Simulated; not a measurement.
# What HF and r²SCAN cost for SiPNH2O

SiPNH2O (SMILES [O-][SiH2][N+]#P) has 6 atoms, and is taken here as neutral and with spin multiplicity 1. A run at the r²SCAN-D4/def2-SVP level (74 basis functions) needed 3.6 s, on 1 thread of an AMD EPYC (Zen 3). Every run below took under ten seconds.

Neighbour distances: P–N 1.46 Å, Si–O 1.52 Å, Si–N 1.87 Å, Si–H 1.46 Å. Single points, computed with an electronic-structure code. Each run used 1 thread of an AMD EPYC (Zen 3).

| Method | Basis | Energy (hartree) | Wall time | Notes |
| --- | --- | --- | --- | --- |
| r²SCAN-D4 | def2-SVP (74 functions) | −761.56180 | 3.6 s | no search from other starts |
| HF | STO-3G (30 functions) | −751.10971 | 0.51 s |  |

No cost ratio is given, since the runs differ in settings.

The r²SCAN-D4/def2-SVP run was launched with `dft run input.yaml --threads 1 --pin off --max-ram 2610MiB --events-out events.jsonl --progress --plain --runs-dir runs`.

Times are wall-clock times, each measured once on a shared host, where other jobs can slow it. The program was a development build of December 2026, and later builds may differ in speed. Unless noted, its times include a search for a lower state from other starts. Results belong to these settings; their convergence is not shown here.
